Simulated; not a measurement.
# C4H12S4Zr at 11 levels of theory: results, times and hardware

C4H12S4Zr (SMILES C[S][Zr]([S]C)([S]C)[S]C) has 21 atoms, and is taken here as neutral and with spin multiplicity 1. A run at the CCSD(T)/def2-TZVPP level (516 basis functions) finished in 66 s, on one NVIDIA H100 GPU and 4 threads of an AMD EPYC 7R13 (Zen 3). Every run below took under five minutes.

Neighbour distances: Zr–S 2.41 to 2.43 Å, C–S 1.82 Å, C–H 1.09 Å. Single points, computed with an electronic-structure code. Settings: core potential. Hardware for each run: one NVIDIA H100 GPU and 4 threads of an AMD EPYC 7R13 (Zen 3).

| Method | Basis | Energy (hartree) | Correlation energy (hartree) | HOMO–LUMO gap (eV) | Dipole (D) | Wall time | Notes |
| --- | --- | --- | --- | --- | --- | --- | --- |
| LDA | def2-TZVPP (516 functions) | −1792.66534 | – | 2.77 | – | 11 s |  |
| BLYP-D4 | def2-TZVPP (516 functions) | −1799.68255 | – | 2.84 | – | 12 s |  |
| B97M-V | def2-TZVPP (516 functions) | −1799.38768 | – | 3.31 | – | 13 s |  |
| r²SCAN-D4 | def2-TZVPP (516 functions) | −1799.59852 | – | 3.23 | 3.10 | 12 s | also forces |
| BHLYP-D4 | def2-TZVPP (516 functions) | −1799.58768 | – | 6.65 | – | 13 s |  |
| HSE06-D4 | def2-TZVPP (516 functions) | −1798.98465 | – | 3.97 | – | 13 s |  |
| PBE0-D4 | def2-TZVPP (516 functions) | −1799.02610 | – | 4.73 | – | 8.5 s |  |
| PBE-QIDH | def2-TZVPP (516 functions) | −1798.58497 | – | – | – | 14 s | 24 frozen orbitals |
| MP2 | def2-QZVPP (949 functions) | −1797.39120 | −1.94241 | – | – | 21 s | 24 frozen orbitals |
| RPA@PBE | def2-TZVPP (516 functions) | −1798.20182 | −2.93776 | – | – | 17 s | 24 frozen orbitals |
| CCSD(T) | def2-TZVPP (516 functions) | −1797.36069 | −1.96764 | – | – | 66 s | 24 frozen orbitals |

No ratio to LDA/def2-TZVPP is drawn for the higher levels, because of different settings or a GPU on a shared host.

The CCSD(T)/def2-TZVPP run was launched with `dft run in.yaml --threads 4 --pin off --events-out ev --progress --plain --max-ram 66560MiB --backend cuda --devices 0, --max-vram 37GiB`.

Times are wall-clock times, each measured once on a shared host, where other jobs can slow it. Other jobs may have used the GPU too. The times of the program are those of a development build of December 2026. Unless noted, its times include a search for a lower state from other starts. The results hold for the settings shown, and need not be converged.
